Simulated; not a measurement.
# Timings for ZnNH2Br: PBE, MP2 and more

ZnNH2Br has 5 atoms, and is taken here with a charge of −1 and with spin multiplicity 2. A run at the MP2/def2-SVPD level (111 basis functions) took 41 s, on 1 thread of an Arm Neoverse V1.

Neighbour distances: Zn–Br 2.23 Å, Zn–N 1.82 Å, N–H 1.01 Å. Single points, computed with an electronic-structure code. Settings: unrestricted. Each run used 1 thread of an Arm Neoverse V1.
- PBE (def2-SVPD, 111 functions): 27 s; energy −4408.24396 hartree
- SVWN5 (def2-SVPD, 111 functions): 14 s; energy −4402.08703 hartree
- HF (def2-SVPD, 111 functions): 54 s; energy −4405.27660 hartree
- B3LYP (6-31G*, 90 functions): 61 s; energy −4408.99031 hartree
- MP2 (def2-SVPD, 111 functions; 15 frozen orbitals): 41 s; energy −4406.09833 hartree, correlation energy −0.82173 hartree

No ratio to PBE/def2-SVPD is drawn for B3LYP/6-31G* or MP2/def2-SVPD, because of different settings or searches for a lower state. The highest filled level lies above zero in at least one run, where the extra charge is then held only by the finite basis.

The MP2/def2-SVPD run was launched with `dft run in.yaml --threads 1 --pin off --max-ram 2610MiB --events-out events.jsonl --progress --plain --runs-dir runs`.

Each time is the wall time of a single run on a host shared with other jobs, which makes it rough. The times of the program are those of a development build of December 2026. Unless noted, its times include a search for a lower state from other starts. Results belong to these settings; their convergence is not shown here.
